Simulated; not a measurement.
# How long does CCSD(T) take for C4H6N2O2S?

C4H6N2O2S (SMILES COc1nc(CO)ns1) has 15 atoms, and is taken here as neutral and with spin multiplicity 1. A run at the CCSD(T)/def2-SVP level (160 basis functions) finished in 64 s, on 4 threads of an Arm Neoverse V1. Every run below took under five minutes.

Neighbour distances include: N–S 1.69 Å, C–S 1.76 Å, C–O 1.32 to 1.43 Å, C–N 1.30 to 1.37 Å. Single points, computed with an electronic-structure code. Each run used 4 threads of an Arm Neoverse V1.

| Method | Basis | Energy (hartree) | Correlation energy (hartree) | Wall time | Notes |
| --- | --- | --- | --- | --- | --- |
| MP2 | def2-TZVPP (374 functions) | −812.95722 | −1.68554 | 12 s | 13 frozen orbitals |
| CCSD(T) | def2-SVP (160 functions) | −812.09123 | −1.45005 | 64 s | 13 frozen orbitals |

No ratio is drawn from the two times, since the runs differ in settings.

Another geometry was used too. Neighbour distances include: N–S 1.64 Å, C–S 1.75 Å, C–O 1.32 to 1.42 Å, C–N 1.29 to 1.36 Å. Single point, computed with an electronic-structure code. Settings: def2-SVP (160 functions); no search from other starts. r²SCAN-D4 took 2.0 s on 4 threads of an Arm Neoverse V1. Result: energy −813.47562 hartree.

The CCSD(T)/def2-SVP run was launched with `dft run input.yaml --threads 4 --pin off --max-ram 7830MiB --events-out events.jsonl --progress --plain --runs-dir runs`.

Each time is the wall time of a single run on a host shared with other jobs, which makes it rough. The times of the program are those of a development build of December 2026. Unless noted, its times include a search for a lower state from other starts. Results belong to these settings; their convergence is not shown here.
